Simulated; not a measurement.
# Timings for LiAlH3S: PBE, CCSD(T) and more

LiAlH3S has 6 atoms, and is taken here with a charge of +1 and with spin multiplicity 1. A run at the CCSD(T)/def2-TZVPP level (145 basis functions) took 7.0 s, on 2 threads of an Arm Neoverse V2.

Neighbour distances: Al–S 2.75 Å, S–H 1.34 to 1.35 Å, Al–H 1.86 Å, Li–H 1.69 Å. Single points, computed with an electronic-structure code. Settings: def2-TZVPP (145 functions). Hardware for each run: 2 threads of an Arm Neoverse V2.

| Method | Energy (hartree) | Correlation energy (hartree) | HOMO–LUMO gap (eV) | Wall time | Notes |
| --- | --- | --- | --- | --- | --- |
| PBE-D4 | −649.40279 | – | – | 1.1 s |  |
| r²SCAN-D4 | −649.66925 | – | – | 2.8 s |  |
| B3LYP-D4 | −649.79639 | – | – | 1.6 s |  |
| PBE0-D4 | −649.46196 | – | 4.37 | 1.6 s |  |
| ωB97M-V | −649.68381 | – | – | 6.0 s |  |
| CCSD(T) | −648.80910 | −0.34956 | – | 7.0 s | 10 frozen orbitals |

At the same numerical settings on the same kind of machine, r²SCAN-D4 took about 2.4 times as long as PBE-D4, ωB97M-V about 5.2 times and CCSD(T) about 6.1 times.

The CCSD(T) run was launched with `dft run in.yaml --threads 2 --pin off --events-out ev --progress --plain --max-ram 4352MiB`.

Times are wall-clock times, each measured once on a shared host, where other jobs can slow it. The times of the program are those of a development build of December 2026. Unless noted, its times include a search for a lower state from other starts. Results belong to these settings; their convergence is not shown here.
